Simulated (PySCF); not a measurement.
# Timings for C16H36P: KT3 and PBE0

C16H36P (SMILES CCCC[P+](CCCC)(CCCC)CCCC) has 53 atoms, and is taken here with a charge of +1 and with spin multiplicity 1. An NMR calculation at the PBE0/pcSseg-2 level (1123 basis functions) finished in 65 s in PySCF, on 4 threads of an AMD EPYC 9R45 (Zen 5).

Neighbour distances: C–P 1.81 Å, C–C 1.52 to 1.53 Å, C–H 1.10 Å. NMR calculations, run with PySCF 2.14.0 (with in-house routines). Settings: pcSseg-2 (1123 functions); density fitting. Each one ran with 4 threads of an AMD EPYC 9R45 (Zen 5).

| Method | Mean C shielding (ppm) | Mean H shielding (ppm) | HOMO–LUMO gap (eV) | Wall time |
| --- | --- | --- | --- | --- |
| KT3 | 156.2 | 29.88 | 7.27 | 33 s |
| PBE0 | 160.2 | 29.83 | 9.33 | 65 s |

No cost ratio is given, since the runs differ in settings.

Times are wall-clock times, each measured once on a host shared with other jobs, which makes it rough. The results hold for the settings shown, and need not be converged.
